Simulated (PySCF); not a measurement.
# What B97-2 and PBE0 cost for C4H4O2

C4H4O2 (SMILES O=C=CCC=O) has 10 atoms, and is taken here as neutral and with spin multiplicity 1. An NMR calculation at the PBE0/pcSseg-1 level (122 basis functions) took 6.2 s in PySCF, on 1 thread of an AMD EPYC 7B13 (Zen 3). Every run below took under ten seconds.

Neighbour distances: C–O 1.16 to 1.20 Å, C–C 1.32 to 1.51 Å, C–H 1.09 to 1.12 Å. NMR calculations, computed with PySCF 2.14.0 (with in-house routines). Settings: pcSseg-1 (122 functions); density fitting. Hardware for each run: 1 thread of an AMD EPYC 7B13 (Zen 3).
- B97-2: 6.0 s; mean C shielding 73.3 ppm, mean H shielding 27.03 ppm, HOMO–LUMO gap 5.35 eV
- PBE0: 6.2 s; mean C shielding 72.0 ppm, mean H shielding 26.90 ppm, HOMO–LUMO gap 5.68 eV

Times are wall-clock times, each measured once on a host shared with other jobs, which makes it rough. Results belong to these settings; their convergence is not shown here.
